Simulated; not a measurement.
# What HF and r²SCAN cost for C5H7ClO

C5H7ClO (SMILES ClC1CC12CCO2) has 14 atoms, and is taken here as neutral and with spin multiplicity 1. A run at the r²SCAN-D4/def2-SVP level (137 basis functions) needed 1.9 s, on 4 threads of an Arm Neoverse V1.

Neighbour distances: C–Cl 1.75 Å, C–O 1.41 to 1.43 Å, C–C 1.49 to 1.53 Å, C–H 1.08 to 1.09 Å. Single points, computed with an electronic-structure code. Hardware for each run: 4 threads of an Arm Neoverse V1.
- r²SCAN-D4 (def2-SVP, 137 functions; no search from other starts): 1.9 s; energy −729.56583 hartree
- HF (STO-3G, 46 functions): 0.18 s; energy −719.48077 hartree

No cost ratio is given, since the runs differ in settings.

The r²SCAN-D4/def2-SVP run was launched with `dft run input.yaml --threads 4 --pin off --max-ram 7830MiB --events-out events.jsonl --progress --plain --runs-dir runs`.

Each time is the wall time of a single run on a shared host, where other jobs can slow it. The times of the program are those of a development build of December 2026. Unless noted, its times include a search for a lower state from other starts. The results hold for the settings shown, and need not be converged.
